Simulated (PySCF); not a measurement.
# The cost of calculations on C3LaN3

C3LaN3 has 7 atoms, and is taken here as neutral and with spin multiplicity 1. A run at the B3LYP level (117 basis functions) finished in 6.4 s in PySCF, on 2 threads of an Arm Neoverse V1, building on an earlier run. Every run below took under a minute.

Neighbour distances: La–C 2.48 Å, C–N 1.17 Å. Single points with forces, run with PySCF 2.14.0. Settings: La lcecp-1-SVP with ECP46, C def2-SVP, N def2-SVP (117 functions); density fitting; started from an earlier run. Each run used 2 threads of an Arm Neoverse V1.

| Method | Energy (hartree) | HOMO–LUMO gap (eV) | Dipole (D) | Wall time |
| --- | --- | --- | --- | --- |
| BLYP | −309.84929 | 3.54 | 4.65 | 7.0 s |
| M06-L | −309.89236 | 4.40 | 4.96 | 10 s |
| B3LYP | −309.94139 | 5.38 | 4.88 | 6.4 s |
| TPSSh | −309.94488 | 4.86 | 4.87 | 8.5 s |

No ratio to BLYP is drawn for M06-L, B3LYP or TPSSh, because of a start from an earlier run.

The B3LYP run was launched with `OMP_NUM_THREADS=2 python run.py`.

Each time is the wall time of a single run on a host shared with other jobs, which makes it rough. Results belong to these settings; their convergence is not shown here.
